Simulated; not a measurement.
B3Sb3: results and run times by method

B3Sb3 has 6 atoms, and is taken here as neutral and with spin multiplicity 3, which need not be its ground state. A run at the PBE0-D4/def2-TZVP level (243 basis functions) needed 24 s, on 4 threads of an Arm Neoverse V2. Every run below took under a minute.

Neighbour distances: Sb–Sb 2.93 Å, B–Sb 2.18 to 2.46 Å, B–B 1.55 to 1.75 Å. Single points, computed with an electronic-structure code. Settings: def2-TZVP (243 functions); unrestricted; no search from other starts; core potential. Hardware for each run: 4 threads of an Arm Neoverse V2.

Method     Energy (hartree)  Wall time  Notes
PBE-D4     −795.16244        9.0 s      started from an earlier run
r²SCAN-D4  −795.50514        21 s       started from an earlier run
PBE0-D4    −795.19415        24 s

No ratio to PBE-D4 is drawn for r²SCAN-D4 or PBE0-D4, because of different settings or a start from an earlier run.

The PBE0-D4 run was launched with:
    dft run in.yaml --threads 4 --pin off --events-out ev --progress --plain --max-ram 4787MiB

Each time is the wall time of a single run on a host shared with other jobs, which makes it rough. The times of the program are those of a development build of December 2026. The results hold for the settings shown, and need not be converged.
